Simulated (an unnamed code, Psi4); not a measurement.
# Timings for CdF2: PBE, CCSD(T) and more

CdF2 has 3 atoms, and is taken here with a charge of +1 and with spin multiplicity 2. A run at the CCSD(T)/def2-TZVPP level (118 basis functions) needed 22 s in the unnamed code, on 4 threads of an Arm Neoverse V2, building on an earlier run.

Neighbour distances: Cd–F 1.99 Å. Single points, run with the unnamed code. Settings: unrestricted; no search from other starts; core potential; started from an earlier run. Hardware for each run: 4 threads of an Arm Neoverse V2.

| Method | Basis | Energy (hartree) | Correlation energy (hartree) | Wall time | Notes |
| --- | --- | --- | --- | --- | --- |
| LDA | def2-TZVP (102 functions) | −365.54721 | – | 1.4 s |  |
| PBE-D4 | def2-TZVP (102 functions) | −366.94712 | – | 3.2 s |  |
| B97M-V | def2-TZVP (102 functions) | −367.04272 | – | 18 s |  |
| r²SCAN-D4 | def2-TZVP (102 functions) | −367.09764 | – | 40 s | also forces |
| BHLYP-D4 | def2-TZVP (102 functions) | −366.92736 | – | 10 s |  |
| LC-ωPBE | def2-TZVP (102 functions) | −366.99453 | – | 5.5 s |  |
| ωB97M-V | def2-TZVP (102 functions) | −366.97789 | – | 27 s |  |
| MP2 | def2-TZVP (102 functions) | −366.37113 | −0.92955 | 1.1 s | 2 frozen orbitals |
| RPA@PBE | def2-TZVP (102 functions) | −366.78355 | −1.47000 | 5.0 s | 2 frozen orbitals |
| CCSD(T) | def2-TZVPP (118 functions) | −366.58873 | −1.14319 | 22 s | 2 frozen orbitals |

No ratio to PBE-D4/def2-TZVP is drawn for the higher levels, because of different settings or a start from an earlier run.

Another geometry was used too. Neighbour distances: Cd–F 1.84 Å. Single points, computed with Psi4 1.11. Settings: def2-TZVP (102 functions); unrestricted; core potential.

| Method | Energy (hartree) | Correlation energy (hartree) | Notes |
| --- | --- | --- | --- |
| BLYP | −367.06895 | – |  |
| r²SCAN | −367.08738 | – | also forces |
| HF | −365.34749 | – | also forces |
| PBE0 | −366.86747 | – |  |
| MP2 | −366.34884 | −1.00135 | 2 frozen orbitals |

The CCSD(T)/def2-TZVPP run was launched with `dft run in.yaml --threads 4 --pin off --events-out ev --progress --plain --max-ram 3916MiB`.

Each time is the wall time of a single run on a shared host, where other jobs can slow it. The unnamed code was a development build of December 2026, and later builds may differ in speed. The results hold for the settings shown, and need not be converged.
